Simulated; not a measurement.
# How long does CCSD(T) take for C3GaN3?

C3GaN3 (SMILES N#[C][Ga]([C]#N)[C]#N) has 7 atoms, and is taken here as neutral and with spin multiplicity 1. A run at the CCSD(T)/def2-TZVPP level (234 basis functions) took 2.9 min, on 4 threads of an Arm Neoverse V2. Every run below took under five minutes.

Neighbour distances: Ga–C 1.91 Å, C–N 1.15 Å. Single points, computed with an electronic-structure code. Each run used 4 threads of an Arm Neoverse V2.

| Method | Basis | Energy (hartree) | Correlation energy (hartree) | HOMO–LUMO gap (eV) | Wall time | Notes |
| --- | --- | --- | --- | --- | --- | --- |
| LDA | def2-TZVPP (234 functions) | −2198.09763 | – | 4.13 | 1.6 s |  |
| BLYP-D4 | def2-TZVPP (234 functions) | −2203.53355 | – | 4.27 | 2.4 s |  |
| B97M-V | def2-TZVPP (234 functions) | −2203.10267 | – | 4.85 | 7.0 s |  |
| r²SCAN-D4 | def2-TZVPP (234 functions) | −2203.32786 | – | 4.83 | 4.4 s | also forces |
| CAM-B3LYP-D4 | def2-TZVPP (234 functions) | −2203.49076 | – | 9.06 | 4.2 s |  |
| HSE06-D4 | def2-TZVPP (234 functions) | −2202.89801 | – | 5.90 | 4.1 s |  |
| PBE0-D4 | def2-TZVPP (234 functions) | −2202.91238 | – | 6.67 | 4.0 s |  |
| B2PLYP | def2-TZVPP (234 functions) | −2202.93860 | – | – | 6.5 s | 15 frozen orbitals |
| MP2 | def2-QZVPP (431 functions) | −2201.87143 | −1.51265 | – | 23 s | 15 frozen orbitals |
| RPA@PBE | def2-TZVPP (234 functions) | −2202.03496 | −1.81067 | – | 4.3 s | 15 frozen orbitals |
| CCSD(T) | def2-TZVPP (234 functions) | −2201.56794 | −1.25941 | – | 2.9 min | 15 frozen orbitals |

On like hardware and at like settings, B2PLYP/def2-TZVPP took about 4.1 times as long as LDA/def2-TZVPP, RPA@PBE/def2-TZVPP about 2.7 times and CCSD(T)/def2-TZVPP about 110 times. No ratio to LDA/def2-TZVPP is drawn for r²SCAN-D4/def2-TZVPP or MP2/def2-QZVPP, since the runs differ in settings.

The CCSD(T)/def2-TZVPP run was launched with `dft run in.yaml --threads 4 --pin off --events-out ev --progress --plain --max-ram 10444MiB`.

Each time is the wall time of a single run on a host shared with other jobs, which makes it rough. The program was a development build of December 2026, and later builds may differ in speed. Unless noted, its times include a search for a lower state from other starts. The results hold for the settings shown, and need not be converged.
